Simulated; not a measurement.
# What r²SCAN and CCSD(T) cost for C5H8ClFS

C5H8ClFS (SMILES FCCC(=S)CCCl) has 16 atoms, and is taken here as neutral and with spin multiplicity 1. A run at the CCSD(T)/def2-SVP level (160 basis functions) finished in 60 s, on 4 threads of an Arm Neoverse V1.

Neighbour distances include: C–Cl 1.80 Å, C–S 1.64 Å, C–F 1.39 Å, C–C 1.51 to 1.54 Å. Single points, run with an electronic-structure code. Hardware for each run: 4 threads of an Arm Neoverse V1.

| Method | Basis | Energy (hartree) | Correlation energy (hartree) | Wall time | Notes |
| --- | --- | --- | --- | --- | --- |
| MP2 | def2-TZVPP (382 functions) | −1152.03255 | −1.45393 | 17 s | 16 frozen orbitals |
| CCSD(T) | def2-SVP (160 functions) | −1151.20283 | −1.25795 | 60 s | 16 frozen orbitals |

No ratio is drawn from the two times, since the runs differ in settings.

Another geometry was used too. Neighbour distances include: C–Cl 1.78 Å, C–S 1.62 Å, C–F 1.37 Å, C–C 1.50 to 1.53 Å. Single point, run with an electronic-structure code. Settings: def2-SVP (160 functions); no search from other starts. r²SCAN-D4 took 2.7 s on 4 threads of an Arm Neoverse V1. Result: energy −1152.85498 hartree.

The CCSD(T)/def2-SVP run was launched with `dft run input.yaml --threads 4 --pin off --max-ram 7830MiB --events-out events.jsonl --progress --plain --runs-dir runs`.

Times are wall-clock times, each measured once on a host shared with other jobs, which makes it rough. The times of the program are those of a development build of December 2026. Unless noted, its times include a search for a lower state from other starts. The results hold for the settings shown, and need not be converged.
